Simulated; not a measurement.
# The cost of calculations on CH5FSi2

CH5FSi2 has 9 atoms, and is taken here with a charge of +1 and with spin multiplicity 2. A run at the PBE0/def2-TZVPD level (208 basis functions) needed 12 s, on 1 thread of an Intel Xeon Platinum 8488C (Sapphire Rapids). Every run below took under a minute.

Neighbour distances: Si–F 1.65 Å, Si–C 1.90 Å, Si–H 1.49 Å, C–H 1.10 to 1.11 Å. Single point, computed with an electronic-structure code. Settings: def2-TZVPD (208 functions); unrestricted. PBE0 took 12 s on 1 thread of an Intel Xeon Platinum 8488C (Sapphire Rapids). Result: energy −719.32059 hartree.

Another geometry was used too. Neighbour distances: Si–F 1.65 Å, Si–C 1.84 to 1.92 Å, Si–H 1.47 to 1.55 Å, C–H 1.12 to 1.15 Å. The geometry need not be a minimum. Single point with forces, run with an electronic-structure code. Settings: x2c-TZVPPall (216 functions); restricted open-shell. PBE-D3(BJ) took 4.8 s on 2 threads of an Intel Xeon Platinum 8581C (Emerald Rapids). Result: energy −720.59136 hartree.

The PBE0/def2-TZVPD run was launched with `dft run input.yaml --threads 1 --pin off --max-ram 2610MiB --events-out events.jsonl --progress --plain --runs-dir runs`.

Each time is the wall time of a single run on a shared host, where other jobs can slow it. The program was a development build of December 2026, and later builds may differ in speed. Unless noted, its times include a search for a lower state from other starts. The results hold for the settings shown, and need not be converged.
